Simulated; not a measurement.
# The cost of calculations on C4H4F2O2S

C4H4F2O2S (SMILES O=S1(=O)CC(F)=CC1F) has 13 atoms, and is taken here as neutral and with spin multiplicity 1. A run at the CCSD(T)/def2-SVP level (150 basis functions) needed 65 s, on 4 threads of an Arm Neoverse V1. Every run below took under five minutes.

Neighbour distances include: S–O 1.46 Å, C–S 1.84 to 1.87 Å, C–F 1.33 to 1.37 Å, C–C 1.34 to 1.49 Å. Single points, computed with an electronic-structure code. Each one ran with 4 threads of an Arm Neoverse V1.

| Method | Basis | Energy (hartree) | Correlation energy (hartree) | Wall time | Notes |
| --- | --- | --- | --- | --- | --- |
| MP2 | def2-TZVPP (346 functions) | −901.86708 | −1.79380 | 14 s | 13 frozen orbitals |
| CCSD(T) | def2-SVP (150 functions) | −900.75153 | −1.48849 | 65 s | 13 frozen orbitals |

No ratio is drawn from the two times, since the runs differ in settings.

Another geometry was used too. Neighbour distances include: S–O 1.43 Å, C–S 1.85 to 1.87 Å, C–F 1.34 to 1.37 Å, C–C 1.33 to 1.48 Å. Single point, computed with an electronic-structure code. Settings: def2-SVP (150 functions); no search from other starts. r²SCAN-D4 took 2.6 s on 4 threads of an Arm Neoverse V1. Result: energy −902.27087 hartree.

The CCSD(T)/def2-SVP run was launched with `dft run input.yaml --threads 4 --pin off --max-ram 7830MiB --events-out events.jsonl --progress --plain --runs-dir runs`.

Each time is the wall time of a single run on a shared host, where other jobs can slow it. The program was a development build of December 2026, and later builds may differ in speed. Unless noted, its times include a search for a lower state from other starts. Results belong to these settings; their convergence is not shown here.
